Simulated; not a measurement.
# What PBE and HSE06 cost for NaCd15S16

The system is a supercell of composition NaCd15S16 with a charge of −1 per cell. A run at the HSE06 level (32 atoms, 1×1×1 shifted k mesh) needed 11 s, on one NVIDIA H100 GPU and 2 threads of an AMD EPYC 7R13 (Zen 3), building on an earlier run.

Cell: 32 atoms, edges of 8.328, 8.328 and 13.535 Å, angles of 90°, 90° and 120°, 25.40 Å³ per atom. Single points with forces, computed with an electronic-structure code. Settings: a 1×1×1 shifted k mesh; no spin polarisation. Hardware for each run: one NVIDIA H100 GPU and 2 threads of an AMD EPYC 7R13 (Zen 3).
- LDA (plane waves to 420 eV with PAW (an earlier set)): 2.9 s; gap 2.89 eV, largest force 0.226 eV/Å
- PBE (plane waves to 550 eV with PAW (an earlier set)): 3.5 s; gap 3.08 eV, largest force 0.020 eV/Å
- r²SCAN (plane waves to 500 eV with PAW (an earlier set)): 4.1 s; gap 3.53 eV, largest force 0.071 eV/Å
- HSE06 (plane waves to 420 eV with PAW (an earlier set); started from an earlier run; also populations and analysis of states): 11 s; largest force 0.103 eV/Å

No ratio to PBE is drawn for r²SCAN or HSE06, since the runs differ in settings. At one k point in this cell, the results of HSE06 may be off.

Times are wall-clock times, each measured once on a shared host, where other jobs can slow it. Other jobs may have used the GPU too. The times of the program are those of a development build of December 2026. Gaps lie between the cell's highest filled and lowest empty level on the k mesh. The 1×1×1 mesh is coarse, and a denser one would cost more. Results belong to these settings; their convergence is not shown here.
